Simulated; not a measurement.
SiPF3: results and run times by method

SiPF3 (SMILES F[Si](F)(F)[P]) has 5 atoms, and is taken here as neutral and with spin multiplicity 1. A geometry optimisation at the MP2/aug-cc-pV(T+d)Z level (248 basis functions) needed 85 s, on 4 threads of an Intel Xeon 6975P-C (Granite Rapids).

Neighbour distances at the start: Si–P 2.26 Å, Si–F 1.58 to 1.59 Å. Geometry optimisations, computed with an electronic-structure code. Settings: aug-cc-pV(T+d)Z (248 functions).

Method  Energy (hartree)  Correlation energy (hartree)  Dipole (D)  Wall time  Hardware                                        Notes
LDA     −926.33396        –                             1.19        60 s       4 threads, Arm Neoverse N1
PBE     −930.04431        –                             1.57        83 s       4 threads, Arm Neoverse N1
r²SCAN  −930.46034        –                             1.44        3.1 min    4 threads, Arm Neoverse N1
HF      −928.27696        –                             1.46        2.9 min    4 threads, Arm Neoverse N1
B3LYP   −930.67263        –                             1.69        3.9 min    4 threads, Arm Neoverse N1
PBE0    −930.09664        –                             1.59        3.0 min    4 threads, Arm Neoverse N1
B2PLYP  −930.25699        –                             –           2.2 min    4 threads, Intel Xeon 6975P-C (Granite Rapids)  13 frozen orbitals
MP2     −929.27221        −0.99732                      –           85 s       4 threads, Intel Xeon 6975P-C (Granite Rapids)  13 frozen orbitals

No ratio to PBE is drawn for the higher levels, because of different hardware or possibly different numbers of steps.

The MP2 run was launched with:
    dft run input.yaml --threads 4 --pin off --max-ram 8192MiB --backend cpu --events-out ev --progress --plain --runs-dir out

Times are wall-clock times, each measured once on a shared host, where other jobs can slow it. The program was a development build of December 2026, and later builds may differ in speed. Unless noted, its times include a search for a lower state from other starts. The results hold for the settings shown, and need not be converged.
